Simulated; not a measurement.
# How long does HSE06 take for Ga63As65?

The system is a supercell of composition Ga63As65 with a charge of +1 per cell. A run at the HSE06 level (128 atoms, 1×1×1 shifted k mesh) finished in 8.8 min, on one NVIDIA GB200 GPU and 8 threads of an Arm Neoverse V2. Every run below took under ten minutes.

Cell: 128 atoms, edges of 16.009 Å, angles of 60°, 22.67 Å³ per atom. Single point with forces, populations and analysis of states, computed with an electronic-structure code. Settings: plane waves to 420 eV with PAW; a 1×1×1 shifted k mesh; spin-polarised; symmetry off. HSE06 took 8.8 min on one NVIDIA GB200 GPU and 8 threads of an Arm Neoverse V2. Result: largest force 0.120 eV/Å.

At one k point in this cell, the results of HSE06 may be off.

Starting cell: 128 atoms, edges of 16.009 Å, angles of 60°, 22.67 Å³ per atom. Its atoms' positions may differ from those above. Relaxation of the atoms, computed with an electronic-structure code. Further output: populations. Settings: plane waves to 420 eV with PAW; a 1×1×1 shifted k mesh; spin-polarised; symmetry off. PBEsol took 16 s on one NVIDIA GB200 GPU and 8 threads of an Arm Neoverse V2. Result: gap 0.14 eV, net moment 1.00 μB.

The HSE06 run was launched with `dft run in.yaml --threads 8 --pin off --max-ram 118750MiB --runs-dir r --events-out ev --progress --plain --backend cuda --devices 0, --max-vram 170GiB`.

Times are wall-clock times, each measured once on a shared host, where other jobs can slow it. Other jobs may have used the GPU too. The program was a development build of December 2026, and later builds may differ in speed. With spin, its times can include a search for a lower state. Gaps lie between the cell's highest filled and lowest empty level on the k mesh. Results belong to these settings; their convergence is not shown here.
